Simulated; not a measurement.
Timings for C24H8MnN16: PBE, MP2 and more

C24H8MnN16 has 49 atoms, and is taken here as neutral and with spin multiplicity 2. A run at the MP2/def2-SVP level (631 basis functions) needed 45 s, on one NVIDIA H100 GPU and 4 threads of an AMD EPYC 7R13 (Zen 3), building on an earlier run. Every run below took under five minutes.

Neighbour distances: Mn–N 1.95 Å, C–N 1.32 to 1.40 Å, C–C 1.41 to 1.46 Å, C–H 1.10 Å. Single points, computed with an electronic-structure code. Settings: unrestricted; no search from other starts. Hardware for each run: one NVIDIA H100 GPU and 4 threads of an AMD EPYC 7R13 (Zen 3).

Method      Basis                       Energy (hartree)  Correlation energy (hartree)  Wall time  Notes
PBE-D4      def2-TZVP (1333 functions)  −2944.97382       –                             30 s       density fitting; started from an earlier run
revPBE-D4   def2-TZVP (1333 functions)  −2946.87708       –                             39 s       density fitting; started from an earlier run
r²SCAN-D4   def2-TZVP (1333 functions)  −2946.22579       –                             36 s       density fitting; started from an earlier run
HF          STO-3G (226 functions)      −2900.10394       –                             13 s
PBE0-D4     def2-TZVP (1333 functions)  −2944.94378       –                             2.0 min    density fitting; started from an earlier run
r²SCANh-D4  def2-TZVP (1333 functions)  −2946.08203       –                             73 s       density fitting; started from an earlier run
MP2         def2-SVP (631 functions)    −2938.51126       −5.52150                      45 s       45 frozen orbitals; started from an earlier run

No ratio to PBE-D4/def2-TZVP is drawn for the higher levels, because of different settings or a start from an earlier run. ⟨S²⟩ of the unrestricted determinant reaches 8.01, against 0.75 for a pure spin state.

The MP2/def2-SVP run was launched with:
    dft run in.yaml --threads 4 --pin off --events-out ev --progress --plain --max-ram 46080MiB --backend cuda --devices 0, --max-vram 37GiB

Each time is the wall time of a single run on a host shared with other jobs, which makes it rough. Other jobs may have used the GPU too. The times of the program are those of a development build of December 2026. The results hold for the settings shown, and need not be converged.
